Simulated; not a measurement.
# Timings for LiNbO3: PBE, CCSD(T) and more

LiNbO3 has 5 atoms, and is taken here as neutral and with spin multiplicity 1. A run at the CCSD(T)/def2-TZVPP level (168 basis functions) took 60 s, on 4 threads of an Arm Neoverse V2, building on an earlier run. Every run below took under five minutes.

Neighbour distances: Nb–O 1.80 to 1.99 Å, Li–Nb 2.78 Å, O–O 1.48 Å, Li–O 1.73 Å. Single points, run with an electronic-structure code. Settings: no search from other starts; core potential; started from an earlier run. Hardware for each run: 4 threads of an Arm Neoverse V2.
- BLYP-D4 (def2-TZVP, 147 functions): 1.1 s; energy −290.26610 hartree, HOMO–LUMO gap 0.78 eV
- PBE-D4 (def2-TZVP, 147 functions; also forces): 1.4 s; energy −290.07457 hartree, HOMO–LUMO gap 0.77 eV, dipole 5.57 D
- r²SCAN-D4 (def2-TZVP, 147 functions): 2.3 s; energy −290.20122 hartree, HOMO–LUMO gap 1.10 eV
- PBE0-D4 (def2-TZVP, 147 functions): 1.6 s; energy −290.00042 hartree, HOMO–LUMO gap 2.69 eV
- r²SCAN0-D4 (def2-TZVP, 147 functions): 2.7 s; energy −290.09038 hartree, HOMO–LUMO gap 2.92 eV
- CCSD(T) (def2-TZVPP, 168 functions; 3 frozen orbitals): 60 s; energy −289.72257 hartree, correlation energy −1.25733 hartree

No ratio to PBE-D4/def2-TZVP is drawn for the higher levels, since the runs differ in settings.

The CCSD(T)/def2-TZVPP run was launched with `dft run in.yaml --threads 4 --pin off --events-out ev --progress --plain --max-ram 3916MiB`.

Times are wall-clock times, each measured once on a shared host, where other jobs can slow it. The program was a development build of December 2026, and later builds may differ in speed. The results hold for the settings shown, and need not be converged.
